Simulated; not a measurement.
# Na2MgCl4: results and run times by method

The system is a crystal of composition Na2MgCl4. A run at the r²SCAN level (14 atoms, 4×3×7 k mesh) finished in 1.7 min, on 1 thread of an Arm Neoverse V1. Every run below took under five minutes.

Cell: 14 atoms, space group Pbam, edges of 6.888, 11.803 and 3.799 Å, angles of 90°, 22.06 Å³ per atom. Single points with forces, stress, populations and field gradients, run with an electronic-structure code. Settings: a 4×3×7 k mesh; no spin polarisation. Each run used 1 thread of an Arm Neoverse V1.

| Method | Basis | Gap (eV) | Pressure (GPa) | Largest force (eV/Å) | Wall time | Notes |
| --- | --- | --- | --- | --- | --- | --- |
| PBE | PAW, 420 eV | 5.07 | 1.3 | 0.025 | 39 s |  |
| r²SCAN | PAW, 500 eV | 5.83 | 0.1 | 0.020 | 1.7 min | also fields on a grid |

No ratio is drawn from the two times, since the runs differ in settings.

The r²SCAN run was launched with `dft run input.yaml --threads 1 --pin off --max-ram 2560MiB --backend cpu --events-out ev --progress --plain --runs-dir out`.

Each time is the wall time of a single run on a host shared with other jobs, which makes it rough. The times of the program are those of a development build of December 2026. Gaps are read on the k mesh, which can miss the band edges. Results belong to these settings; their convergence is not shown here.
